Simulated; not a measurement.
# B2SiHCl at 2 levels of theory: results, times and hardware

B2SiHCl (SMILES [Si]=BBCl) has 5 atoms, and is taken here as neutral and with spin multiplicity 1. A run at the r²SCAN-D4/def2-SVP level (69 basis functions) took 1.1 s, on 1 thread of an Intel Xeon Platinum 8488C (Sapphire Rapids). Every run below took under ten seconds.

Neighbour distances: B–Cl 1.78 Å, B–Si 1.87 Å, B–B 1.54 Å, B–H 1.19 Å. Single points, run with an electronic-structure code. Each one ran with 1 thread of an Intel Xeon Platinum 8488C (Sapphire Rapids).

| Method | Basis | Energy (hartree) | Wall time | Notes |
| --- | --- | --- | --- | --- |
| r²SCAN-D4 | def2-SVP (69 functions) | −799.49842 | 1.1 s | no search from other starts |
| HF | STO-3G (29 functions) | −789.35717 | 0.18 s |  |

No ratio is drawn from the two times, since the runs differ in settings.

The r²SCAN-D4/def2-SVP run was launched with `dft run input.yaml --threads 1 --pin off --max-ram 2610MiB --events-out events.jsonl --progress --plain --runs-dir runs`.

Times are wall-clock times, each measured once on a host shared with other jobs, which makes it rough. The program was a development build of December 2026, and later builds may differ in speed. Unless noted, its times include a search for a lower state from other starts. Results belong to these settings; their convergence is not shown here.
